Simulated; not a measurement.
# How long does CCSD(T) take for C2H9AlO?

C2H9AlO has 13 atoms, and is taken here as neutral and with spin multiplicity 1. A run at the CCSD(T)/def2-TZVPP level (261 basis functions) finished in 2.3 min, on 4 threads of an Arm Neoverse V2. Every run below took under five minutes.

Neighbour distances include: Al–O 1.86 Å, Al–C 2.13 Å, C–O 1.41 Å, Al–H 1.58 to 1.80 Å. The geometry comes from a search for a transition state. Single points, run with an electronic-structure code. Each one ran with 4 threads of an Arm Neoverse V2.

| Method | Basis | Energy (hartree) | Correlation energy (hartree) | HOMO–LUMO gap (eV) | Wall time | Notes |
| --- | --- | --- | --- | --- | --- | --- |
| BLYP-D4 | def2-TZVPP (261 functions) | −399.27356 | – | – | 2.0 s |  |
| PBE-D4 | def2-TZVPP (261 functions) | −398.99019 | – | – | 2.0 s |  |
| B97M-V | def2-TZVPP (261 functions) | −399.24740 | – | – | 9.5 s |  |
| r²SCAN-D4 | def2-TZVPP (261 functions) | −399.21014 | – | – | 4.2 s |  |
| HF | STO-3G (33 functions) | −392.84569 | – | – | 0.10 s |  |
| B3LYP-D4 | def2-TZVPP (261 functions) | −399.37210 | – | – | 2.5 s |  |
| PBE0-D4 | def2-TZVPP (261 functions) | −399.02922 | – | 7.82 | 2.8 s |  |
| ωB97M-V | def2-TZVPP (261 functions) | −399.21694 | – | – | 8.5 s |  |
| PBE-QIDH | def2-TZVPP (261 functions) | −398.91489 | – | – | 5.5 s | 8 frozen orbitals |
| MP2 | def2-QZVPP (511 functions) | −398.56968 | −0.77293 | – | 25 s | 8 frozen orbitals |
| RPA@PBE | def2-TZVPP (261 functions) | −398.96336 | −1.23095 | – | 5.5 s | 8 frozen orbitals |
| CCSD(T) | def2-TZVPP (261 functions) | −398.57722 | −0.79591 | – | 2.3 min | 8 frozen orbitals |

On like hardware and at like settings, PBE-QIDH/def2-TZVPP took about 2.8 times as long as PBE-D4/def2-TZVPP, RPA@PBE/def2-TZVPP about 2.8 times and CCSD(T)/def2-TZVPP about 69 times. No ratio to PBE-D4/def2-TZVPP is drawn for MP2/def2-QZVPP, since the runs differ in settings.

The CCSD(T)/def2-TZVPP run was launched with `dft run in.yaml --threads 4 --pin off --events-out ev --progress --plain --max-ram 9574MiB`.

Times are wall-clock times, each measured once on a host shared with other jobs, which makes it rough. The times of the program are those of a development build of December 2026. Unless noted, its times include a search for a lower state from other starts. The results hold for the settings shown, and need not be converged.
